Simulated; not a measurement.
# What r²SCAN and CCSD(T) cost for C3H8FO

C3H8FO (SMILES CCC([OH2+])F) has 13 atoms, and is taken here with a charge of +1 and with spin multiplicity 1. A run at the CCSD(T)/def2-SVP level (110 basis functions) finished in 13 s, on 2 threads of an Arm Neoverse V1. Every run below took under a minute.

Neighbour distances include: C–F 1.34 Å, C–O 1.63 Å, C–C 1.50 to 1.54 Å, O–H 0.99 Å. Single points, computed with an electronic-structure code. Hardware for each run: 2 threads of an Arm Neoverse V1.

| Method | Basis | Energy (hartree) | Correlation energy (hartree) | Wall time | Notes |
| --- | --- | --- | --- | --- | --- |
| MP2 | def2-TZVPP (267 functions) | −293.41100 | −1.00853 | 6.3 s | 5 frozen orbitals |
| CCSD(T) | def2-SVP (110 functions) | −292.92560 | −0.87213 | 13 s | 5 frozen orbitals |

No cost ratio is given, since the runs differ in settings.

Another geometry was used too. Neighbour distances include: C–F 1.35 Å, C–O 1.48 Å, C–C 1.51 to 1.53 Å, O–H 0.99 to 1.00 Å. Single point, run with an electronic-structure code. Settings: def2-SVP (110 functions); no search from other starts. r²SCAN-D4 took 1.9 s on 2 threads of an Arm Neoverse V1. Result: energy −293.52126 hartree.

The CCSD(T)/def2-SVP run was launched with `dft run input.yaml --threads 2 --pin off --max-ram 4350MiB --events-out events.jsonl --progress --plain --runs-dir runs`.

Times are wall-clock times, each measured once on a host shared with other jobs, which makes it rough. The program was a development build of December 2026, and later builds may differ in speed. Unless noted, its times include a search for a lower state from other starts. Results belong to these settings; their convergence is not shown here.
